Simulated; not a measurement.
BSiH7SeO at 2 levels of theory: results, times and hardware

BSiH7SeO (SMILES [BH3-][Se+](O)[SiH3]) has 11 atoms, and is taken here as neutral and with spin multiplicity 1. A run at the r²SCAN-D4/def2-SVP level (113 basis functions) took 2.3 s, on 2 threads of an Arm Neoverse V1. Every run below took under ten seconds.

Neighbour distances include: Si–Se 2.32 Å, Se–O 1.81 Å, B–Se 2.10 Å, Si–H 1.46 Å. Single points, run with an electronic-structure code. Each run used 2 threads of an Arm Neoverse V1.

Method     Basis                     Energy (hartree)  Wall time  Notes
r²SCAN-D4  def2-SVP (113 functions)  −2794.73446       2.3 s      no search from other starts
HF         STO-3G (44 functions)     −2761.42163       0.24 s

No cost ratio is given, since the runs differ in settings.

The r²SCAN-D4/def2-SVP run was launched with:
    dft run input.yaml --threads 2 --pin off --max-ram 4350MiB --events-out events.jsonl --progress --plain --runs-dir runs

Each time is the wall time of a single run on a host shared with other jobs, which makes it rough. The times of the program are those of a development build of December 2026. Unless noted, its times include a search for a lower state from other starts. The results hold for the settings shown, and need not be converged.
